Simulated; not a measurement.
How long does CCSD(T) take for C4H8O?

C4H8O (SMILES CC(C)=CO) has 13 atoms, and is taken here as neutral and with spin multiplicity 1. A run at the CCSD(T)/def2-TZVPP level (267 basis functions) finished in 3.1 min, on 4 threads of an Arm Neoverse V2.

Neighbour distances: C–O 1.37 Å, C–C 1.33 to 1.49 Å, O–H 0.96 Å, C–H 1.09 to 1.10 Å. Single points, run with an electronic-structure code. Each one ran with 4 threads of an Arm Neoverse V2.

Method      Basis                        Energy (hartree)  Correlation energy (hartree)  HOMO–LUMO gap (eV)  Dipole (D)  Wall time  Notes
LDA         def2-TZVPP (267 functions)   −230.51515        –                             4.97                –           1.1 s
revPBE-D4   def2-TZVPP (267 functions)   −232.49485        –                             4.93                –           1.8 s
B97M-V      def2-TZVPP (267 functions)   −232.51933        –                             5.49                –           8.0 s
r²SCAN-D4   def2-TZVPP (267 functions)   −232.40322        –                             5.47                1.43        4.1 s      also forces
HF          aug-cc-pVTZ (414 functions)  −231.05723        –                             –                   1.51        7.0 s      also forces
HSE06-D4    def2-TZVPP (267 functions)   −232.25595        –                             6.25                –           2.6 s
PBE0-D4     def2-TZVPP (267 functions)   −232.26959        –                             7.02                –           2.2 s
r²SCAN0-D4  def2-TZVPP (267 functions)   −232.37765        –                             7.49                –           3.8 s
PBE-QIDH    def2-TZVPP (267 functions)   −232.22841        –                             –                   –           5.0 s      5 frozen orbitals
MP2         def2-QZVPP (525 functions)   −232.05359        −0.98000                      –                   –           24 s       5 frozen orbitals
RPA@PBE     def2-TZVPP (267 functions)   −232.50776        −1.49529                      –                   –           5.5 s      5 frozen orbitals
CCSD(T)     def2-TZVPP (267 functions)   −232.05967        −0.99702                      –                   –           3.1 min    5 frozen orbitals

On like hardware and at like settings, PBE-QIDH/def2-TZVPP took about 4.7 times as long as LDA/def2-TZVPP, RPA@PBE/def2-TZVPP about 5.2 times and CCSD(T)/def2-TZVPP about 170 times. No ratio to LDA/def2-TZVPP is drawn for r²SCAN-D4/def2-TZVPP or MP2/def2-QZVPP, since the runs differ in settings.

The CCSD(T)/def2-TZVPP run was launched with:
    dft run in.yaml --threads 4 --pin off --events-out ev --progress --plain --max-ram 10444MiB

Each time is the wall time of a single run on a host shared with other jobs, which makes it rough. The program was a development build of December 2026, and later builds may differ in speed. Unless noted, its times include a search for a lower state from other starts. The results hold for the settings shown, and need not be converged.
